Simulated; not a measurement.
# Hf31O64: results and run times by method

The system is a supercell of composition Hf31O64 with a charge of −2 per cell. A run at the HSE06 level (95 atoms, 1×1×1 shifted k mesh) needed 1.9 min, on one NVIDIA GB200 GPU and 8 threads of an Arm Neoverse V2. Every run below took under five minutes.

Cell: 95 atoms, edges of 10.589, 11.438 and 10.203 Å, angles of 90°, 90° and 62.4°, 11.53 Å³ per atom. Single points with forces, run with an electronic-structure code. Settings: spin-polarised; total moment held. Each run used one NVIDIA H100 GPU and 4 threads of an AMD EPYC 7R13 (Zen 3).
- PBE (plane waves to 420 eV with PAW (an earlier set); 2×2×2 shifted mesh; started from an earlier run; also populations, field gradients and analysis of states): 42 s; gap 0.18 eV, largest force 0.096 eV/Å, net moment 2.00 μB
- r²SCAN (plane waves to 500 eV with PAW (an earlier set); 1×1×1 mesh): 7.7 s; gap 0.42 eV, largest force 0.379 eV/Å, net moment 2.00 μB

No ratio is drawn from the two times, since the runs differ in settings.

Another structure of this composition: 95 atoms, edges of 10.192, 10.353 and 10.541 Å, angles of 90°, 99.6° and 90°, 11.54 Å³ per atom. Single point with forces, populations and analysis of states, computed with an electronic-structure code. Settings: plane waves to 420 eV with PAW; a 1×1×1 shifted k mesh; spin-polarised; symmetry off. HSE06 took 1.9 min on one NVIDIA GB200 GPU and 8 threads of an Arm Neoverse V2. Result: gap 0.89 eV, largest force 2.438 eV/Å.

The forces show that the atoms are well away from equilibrium.

The HSE06 run was launched with `dft run in.yaml --threads 8 --pin off --max-ram 118750MiB --runs-dir r --events-out ev --progress --plain --backend cuda --devices 0, --max-vram 170GiB`.

Each time is the wall time of a single run on a host shared with other jobs, which makes it rough. Other jobs may have used the GPU too. The times of the program are those of a development build of December 2026. With spin, its times can include a search for a lower state. Gaps lie between the cell's highest filled and lowest empty level on the k mesh. Some runs may not have reached the lowest state. Results belong to these settings; their convergence is not shown here.
